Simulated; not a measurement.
# What PBE and CCSD(T) cost for CHBClI

CHBClI has 5 atoms, and is taken here as neutral and with spin multiplicity 1. A run at the CCSD(T)/def2-TZVPP level (168 basis functions) took 80 s, on 2 threads of an Arm Neoverse V1. Every run below took under five minutes.

Neighbour distances: C–I 1.98 Å, B–Cl 1.74 Å, B–C 1.30 Å, Cl–H 1.33 Å. Single points, computed with an electronic-structure code. Settings: def2-TZVPP (168 functions); core potential. Hardware for each run: 2 threads of an Arm Neoverse V1.
- PBE-D4: 2.2 s; energy −821.04574 hartree
- r²SCAN-D4: 4.9 s; energy −821.36767 hartree
- B3LYP-D4: 2.9 s; energy −821.44249 hartree
- PBE0-D4: 3.2 s; energy −821.10256 hartree, HOMO–LUMO gap 3.37 eV
- ωB97M-V: 10 s; energy −821.25044 hartree
- CCSD(T) (11 frozen orbitals): 80 s; energy −820.10661 hartree, correlation energy −0.98719 hartree

At the same numerical settings on the same kind of machine, r²SCAN-D4 took about 2.2 times as long as PBE-D4, ωB97M-V about 4.6 times and CCSD(T) about 37 times.

The CCSD(T) run was launched with `dft run in.yaml --threads 2 --pin off --events-out ev --progress --plain --max-ram 4352MiB`.

Times are wall-clock times, each measured once on a shared host, where other jobs can slow it. The program was a development build of December 2026, and later builds may differ in speed. Unless noted, its times include a search for a lower state from other starts. The results hold for the settings shown, and need not be converged.
